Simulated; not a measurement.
# What PBE and r²SCAN cost for Ag2NO3Br

The system is a periodic cell of composition Ag2NO3Br. A run at the r²SCAN level (28 atoms, 4×5×2 k mesh) finished in 4.8 min, on 1 thread of an Arm Neoverse V1. Every run below took under ten minutes.

Starting cell: 28 atoms, space group Pnma, edges of 6.846, 5.132 and 12.823 Å, angles of 90°, 16.09 Å³ per atom. Relaxation of the atoms, computed with an electronic-structure code. Further output: populations and field gradients. Settings: plane waves to 420 eV with PAW; a 4×5×2 k mesh; no spin polarisation. PBE took 8.8 min on 1 thread of an Arm Neoverse V1. Result: gap 1.61 eV.

Cell: 28 atoms, space group Pnma, edges of 6.846, 5.132 and 12.823 Å, angles of 90°, 16.09 Å³ per atom. Single point with forces, stress, populations and field gradients, computed with an electronic-structure code. Settings: plane waves to 500 eV with PAW; a 4×5×2 k mesh; no spin polarisation. r²SCAN took 4.8 min on 1 thread of an Arm Neoverse V1. Result: gap 2.14 eV, pressure −1.5 GPa, largest force 0.582 eV/Å.

The forces show that the atoms are well away from equilibrium.

The r²SCAN run was launched with `dft run input.yaml --threads 1 --pin off --max-ram 3072MiB --backend cpu --events-out ev --progress --plain --runs-dir out`.

Times are wall-clock times, each measured once on a host shared with other jobs, which makes it rough. The program was a development build of December 2026, and later builds may differ in speed. Gaps are read on the k mesh, which can miss the band edges. Results belong to these settings; their convergence is not shown here.
